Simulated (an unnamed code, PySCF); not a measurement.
The cost of calculations on CH3Cl2OSb

CH3Cl2OSb (SMILES C[O][Sb]([Cl])[Cl]) has 8 atoms, and is taken here as neutral and with spin multiplicity 1. A run at the CCSD(T)/def2-TZVPP level (238 basis functions) took 4.0 min in the unnamed code, on 4 threads of an Arm Neoverse V1.

Neighbour distances: Sb–Cl 2.35 Å, Sb–O 1.93 Å, C–O 1.42 Å, C–H 1.09 Å. Single points, run with the unnamed code. Settings: core potential. Hardware for each run: 4 threads of an Arm Neoverse V1.

Method        Basis                       Energy (hartree)  Correlation energy (hartree)  HOMO–LUMO gap (eV)  Dipole (D)  Wall time  Notes
LDA           def2-TZVPP (238 functions)  −1271.72162       –                             4.63                –           1.4 s
BLYP-D4       def2-TZVPP (238 functions)  −1275.90021       –                             4.73                –           2.2 s
B97M-V        def2-TZVPP (238 functions)  −1275.70587       –                             5.39                –           11 s
r²SCAN-D4     def2-TZVPP (238 functions)  −1275.94068       –                             5.27                1.62        5.5 s      also forces
CAM-B3LYP-D4  def2-TZVPP (238 functions)  −1275.94133       –                             9.20                –           4.3 s
HSE06-D4      def2-TZVPP (238 functions)  −1275.52241       –                             6.19                –           4.0 s
PBE0-D4       def2-TZVPP (238 functions)  −1275.54541       –                             6.95                –           3.8 s
B2PLYP        def2-TZVPP (238 functions)  −1275.41051       –                             –                   –           6.5 s      16 frozen orbitals
MP2           def2-QZVPP (426 functions)  −1274.38291       −1.44406                      –                   –           19 s       16 frozen orbitals
RPA@PBE       def2-TZVPP (238 functions)  −1274.56689       −1.73661                      –                   –           6.5 s      16 frozen orbitals
CCSD(T)       def2-TZVPP (238 functions)  −1274.11015       −1.20702                      –                   –           4.0 min    16 frozen orbitals

At the same numerical settings on the same kind of machine, B2PLYP/def2-TZVPP took about 4.8 times as long as LDA/def2-TZVPP, RPA@PBE/def2-TZVPP about 4.8 times and CCSD(T)/def2-TZVPP about 180 times. No ratio to LDA/def2-TZVPP is drawn for r²SCAN-D4/def2-TZVPP or MP2/def2-QZVPP, since the runs differ in settings.

Another geometry was used too. Neighbour distances: Sb–Cl 2.35 Å, Sb–O 1.92 Å, C–O 1.42 Å, C–H 1.09 Å. Single points, computed with PySCF 2.14.0. Settings: density fitting; core potential. Each one ran with 2 threads of an AMD EPYC 9R45 (Zen 5).

Method     Basis                       Energy (hartree)  Correlation energy (hartree)  HOMO–LUMO gap (eV)  Dipole (D)  Notes
PBE-D4     def2-TZVPP (238 functions)  −1275.46362       –                             4.74                1.58
r²SCAN-D4  def2-TZVPP (238 functions)  −1275.94090       –                             5.27                1.63
B3LYP-D4   def2-TZVPP (238 functions)  −1276.09125       –                             6.52                1.67
PBE-QIDH   def2-TZVPP (238 functions)  −1275.15315       –                             –                   –           16 frozen orbitals
MP2        def2-TZVPP (238 functions)  −1274.03475       −1.13174                      –                   –           16 frozen orbitals
CCSD(T)    def2-TZVP (204 functions)   −1274.09621       −1.19436                      –                   –           16 frozen orbitals

The CCSD(T)/def2-TZVPP run was launched with:
    dft run in.yaml --threads 4 --pin off --events-out ev --progress --plain --max-ram 10444MiB

Each time is the wall time of a single run on a host shared with other jobs, which makes it rough. The times of the unnamed code are those of a development build of December 2026. Unless noted, its times include a search for a lower state from other starts. The results hold for the settings shown, and need not be converged.
